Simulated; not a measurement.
# What PBE and RPA@PBE cost for C6H9Br3MnN3

C6H9Br3MnN3 has 22 atoms, and is taken here with a charge of −1 and with spin multiplicity 2. A run at the RPA@PBE/def2-TZVP level (522 basis functions) took 11 s, on one NVIDIA H100 GPU and 2 threads of an AMD EPYC 7R13 (Zen 3), building on an earlier run.

Neighbour distances include: Mn–Br 2.40 to 2.42 Å, Mn–N 1.91 Å, Mn–C 1.92 Å, C–N 1.17 to 1.24 Å. No bond of normal length joins C2H3Br3MnN, C2H3N and C2H3N, which come within 2.77 Å. Single points, run with an electronic-structure code. Settings: unrestricted; no search from other starts. Hardware for each run: one NVIDIA H100 GPU and 2 threads of an AMD EPYC 7R13 (Zen 3).

| Method | Basis | Energy (hartree) | Correlation energy (hartree) | Wall time | Notes |
| --- | --- | --- | --- | --- | --- |
| LDA | def2-TZVP (522 functions) | −9255.62603 | – | 7.0 s | density fitting; started from an earlier run |
| PBE-D4 | def2-TZVP (522 functions) | −9270.29014 | – | 19 s | density fitting; started from an earlier run |
| r²SCAN-D4 | def2-TZVP (522 functions) | −9271.86375 | – | 21 s | density fitting; started from an earlier run |
| HF | 6-31G (207 functions) | −9261.53270 | – | 9.0 s |  |
| CAM-B3LYP-D4 | def2-TZVP (522 functions) | −9272.37165 | – | 24 s | density fitting; started from an earlier run |
| PBE0-D4 | def2-TZVP (522 functions) | −9270.54908 | – | 15 s | density fitting; started from an earlier run |
| ωB97X-V | def2-TZVP (522 functions) | −9271.14412 | – | 24 s | density fitting; started from an earlier run |
| MP2 | def2-TZVP (522 functions) | −9265.89725 | −2.80151 | 13 s | 41 frozen orbitals; started from an earlier run |
| RPA@PBE | def2-TZVP (522 functions) | −9267.28378 | −4.48350 | 11 s | 41 frozen orbitals; started from an earlier run |

No ratio to PBE-D4/def2-TZVP is drawn for the higher levels, because of different settings or a start from an earlier run. ⟨S²⟩ of the unrestricted determinant reaches 2.84, against 0.75 for a pure spin state.

The RPA@PBE/def2-TZVP run was launched with `dft run in.yaml --threads 2 --pin off --events-out ev --progress --plain --max-ram 32768MiB --backend cuda --devices 0, --max-vram 18GiB`.

Each time is the wall time of a single run on a shared host, where other jobs can slow it. Other jobs may have used the GPU too. The program was a development build of December 2026, and later builds may differ in speed. Results belong to these settings; their convergence is not shown here.
